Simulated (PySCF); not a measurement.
# How long does PBE0 take for C6H5OS?

C6H5OS (SMILES [O+]#CCc1cccs1) has 13 atoms, and is taken here with a charge of +1 and with spin multiplicity 1. A TDDFT calculation at the PBE0/def2-SVPD level (210 basis functions) took 33 s in PySCF, on 1 thread of an Arm Neoverse V1. Every run below took under a minute.

Neighbour distances: C–S 1.70 to 1.75 Å, C–O 1.13 Å, C–C 1.37 to 1.52 Å, C–H 1.07 to 1.09 Å. TDDFT calculations with polarisability and fields on a grid, computed with PySCF 2.14.0 (with in-house routines). Settings: density fitting. Each run used 1 thread of an Arm Neoverse V1.
- revPBE (6-31G*, 126 functions; 6 singlets): 28 s; lowest singlet excitation 2.63 eV, HOMO–LUMO gap 2.57 eV
- PBE0 (def2-SVPD, 210 functions; 6 singlets and 2 triplets): 33 s; lowest singlet excitation 3.30 eV, HOMO–LUMO gap 4.56 eV

No ratio is drawn from the two times, since the runs differ in settings.

Times are wall-clock times, each measured once on a shared host, where other jobs can slow it. Results belong to these settings; their convergence is not shown here.
